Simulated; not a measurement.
# Ta8CoO20: results and run times by method

The system is a supercell of composition Ta8CoO20 with a charge of +1 per cell. A run at the HSE06 level (29 atoms, 1×1×1 shifted k mesh) took 59 s, on 8 threads of an AMD EPYC 7R43 (Zen 3), building on an earlier run.

Cell: 29 atoms, edges of 12.505, 6.727 and 13.272 Å, angles of 68.6°, 30.1° and 81.3°, 16.82 Å³ per atom. Single points with forces, computed with an electronic-structure code. Settings: a 1×1×1 shifted k mesh; no spin polarisation. Hardware for each run: 8 threads of an AMD EPYC 7R43 (Zen 3).

| Method | Basis | Gap (eV) | Largest force (eV/Å) | Wall time | Notes |
| --- | --- | --- | --- | --- | --- |
| PBEsol | PAW (an earlier set), 550 eV | 1.09 | 0.031 | 6.4 s |  |
| r²SCAN | PAW (an earlier set), 500 eV | 1.81 | 0.475 | 9.6 s |  |
| HSE06 | PAW (an earlier set), 420 eV | 3.35 | 0.835 | 59 s | started from an earlier run; also populations and analysis of states |

No ratio to PBEsol is drawn for r²SCAN or HSE06, since the runs differ in settings.

The HSE06 run was launched with `dft run input.yaml --threads 8 --pin off --max-ram 19783MiB --backend cpu --events-out ev --progress --plain --runs-dir out`.

Times are wall-clock times, each measured once on a host shared with other jobs, which makes it rough. The program was a development build of December 2026, and later builds may differ in speed. Gaps lie between the cell's highest filled and lowest empty level on the k mesh. The 1×1×1 mesh is coarse, and a denser one would cost more. Results belong to these settings; their convergence is not shown here.
